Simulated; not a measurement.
# C3H2Zn at 3 levels of theory: results, times and hardware

C3H2Zn has 6 atoms, and is taken here as neutral and with spin multiplicity 1. A run at the CCSD(T)/def2-TZVP level (153 basis functions) took 84 s, on 2 threads of an Arm Neoverse V2. Every run below took under five minutes.

Neighbour distances: Zn–C 2.01 Å, C–C 1.29 to 1.34 Å, C–H 1.10 Å. Single points, run with an electronic-structure code. Each run used 2 threads of an Arm Neoverse V2.

| Method | Basis | Energy (hartree) | Correlation energy (hartree) | HOMO–LUMO gap (eV) | Dipole (D) | Wall time | Notes |
| --- | --- | --- | --- | --- | --- | --- | --- |
| PBE0 | def2-TZVPD (180 functions) | −1894.40797 | – | 2.47 | 1.99 | 5.4 s | also forces |
| CCSD(T) | def2-TZVP (153 functions) | −1893.55223 | −1.11381 | – | – | 84 s | 8 frozen orbitals |

No ratio is drawn from the two times, since the runs differ in settings.

Another geometry was used too. Neighbour distances: Zn–C 1.95 Å, C–C 1.27 to 1.33 Å, C–H 1.08 Å. Single point, computed with an electronic-structure code. Settings: def2-SVP (83 functions); no search from other starts. r²SCAN-D4 took 1.3 s on 2 threads of an Arm Neoverse V2. Result: energy −1894.32721 hartree.

The CCSD(T)/def2-TZVP run was launched with `dft run input.yaml --threads 2 --pin off --max-ram 4350MiB --events-out events.jsonl --progress --plain --runs-dir runs`.

Times are wall-clock times, each measured once on a shared host, where other jobs can slow it. The times of the program are those of a development build of December 2026. Unless noted, its times include a search for a lower state from other starts. The results hold for the settings shown, and need not be converged.
